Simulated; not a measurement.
# How long does CCSD(T) take for InH3S2O?

InH3S2O (SMILES [OH][In]([SH])[SH]) has 7 atoms, and is taken here as neutral and with spin multiplicity 1. A run at the CCSD(T)/def2-SVP level (91 basis functions) finished in 29 s, on 1 thread of an Arm Neoverse V2. Every run below took under five minutes.

Neighbour distances: In–S 2.37 Å, In–O 1.98 Å, S–H 1.34 to 1.35 Å, O–H 0.96 Å. Single points, computed with an electronic-structure code. Settings: def2-SVP (91 functions); core potential. Hardware for each run: 1 thread of an Arm Neoverse V2.

| Method | Energy (hartree) | Correlation energy (hartree) | HOMO–LUMO gap (eV) | Wall time | Notes |
| --- | --- | --- | --- | --- | --- |
| BLYP | −1063.23784 | – | 3.71 | 7.8 s |  |
| SVWN5 | −1059.71267 | – | 3.69 | 4.8 s |  |
| r²SCAN | −1063.29367 | – | 4.36 | 17 s |  |
| HF | −1060.64764 | – | 12.18 | 3.3 s |  |
| B3LYP | −1063.40745 | – | 5.40 | 9.3 s |  |
| ωB97M-V | −1063.18957 | – | 10.06 | 95 s |  |
| ωB97X | −1063.32442 | – | 10.34 | 36 s |  |
| MP2 | −1061.18435 | −0.53671 | – | 4.2 s | 15 frozen orbitals |
| CCSD(T) | −1061.24051 | −0.59287 | – | 29 s | 15 frozen orbitals |

With matching settings and hardware, r²SCAN took about 2.2 times as long as BLYP, ωB97M-V about 12 times and MP2 about 0.54 times. A ratio under one can come from fewer iterations or a quieter host. No ratio to BLYP is drawn for CCSD(T), since the runs differ in settings. MP2 gives 91 % of the correlation energy of CCSD(T).

The CCSD(T) run was launched with `dft run run.yaml --threads 1 --pin off --max-ram 2610MiB --events-out events.jsonl --progress --plain --runs-dir runs`.

Each time is the wall time of a single run on a host shared with other jobs, which makes it rough. The program was a development build of December 2026, and later builds may differ in speed. Unless noted, its times include a search for a lower state from other starts. Results belong to these settings; their convergence is not shown here.
